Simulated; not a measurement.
# BGeH4OF2 at 2 levels of theory: results, times and hardware

BGeH4OF2 has 9 atoms, and is taken here with a charge of +1 and with spin multiplicity 1. A run at the r²SCAN-D4/def2-SVP level (108 basis functions) finished in 2.8 s, on 2 threads of an Intel Xeon Platinum 8259CL (Cascade Lake). Every run below took under ten seconds.

Neighbour distances include: Ge–F 1.74 to 2.03 Å, B–F 1.70 Å, B–O 1.48 Å, O–H 0.97 Å. Single points, computed with an electronic-structure code. Hardware for each run: 2 threads of an Intel Xeon Platinum 8259CL (Cascade Lake).

| Method | Basis | Energy (hartree) | HOMO–LUMO gap (eV) | Wall time | Notes |
| --- | --- | --- | --- | --- | --- |
| r²SCAN-D4 | def2-SVP (108 functions) | −2378.34112 | 4.33 | 2.8 s | no search from other starts |
| HF | STO-3G (42 functions) | −2348.25736 | – | 0.44 s |  |

No ratio is drawn from the two times, since the runs differ in settings.

The r²SCAN-D4/def2-SVP run was launched with `dft run input.yaml --threads 2 --pin off --max-ram 4350MiB --events-out events.jsonl --progress --plain --runs-dir runs`.

Each time is the wall time of a single run on a host shared with other jobs, which makes it rough. The times of the program are those of a development build of December 2026. Unless noted, its times include a search for a lower state from other starts. The results hold for the settings shown, and need not be converged.
